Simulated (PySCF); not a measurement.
# The cost of calculations on B2PbH8

B2PbH8 has 11 atoms, and is taken here as neutral and with spin multiplicity 1. A run at the M06-L level (94 basis functions) finished in 7.6 s in PySCF, on 2 threads of an Arm Neoverse V1, building on an earlier run.

Neighbour distances: B–Pb 2.50 Å, Pb–H 2.18 Å, B–H 1.21 to 1.28 Å. Single points with forces, run with PySCF 2.14.0. Settings: Pb def2-SVP with ECP60, B def2-SVP, H def2-SVP (94 functions); density fitting; started from an earlier run. Each run used 2 threads of an Arm Neoverse V1.

| Method | Energy (hartree) | HOMO–LUMO gap (eV) | Dipole (D) | Wall time |
| --- | --- | --- | --- | --- |
| M06-L | −247.43437 | 4.42 | 3.88 | 7.6 s |
| HF | −245.73594 | 11.16 | 4.29 | 1.5 s |

No cost ratio is given, because of a start from an earlier run.

The M06-L run was launched with `OMP_NUM_THREADS=2 python run.py`.

Each time is the wall time of a single run on a host shared with other jobs, which makes it rough. The results hold for the settings shown, and need not be converged.
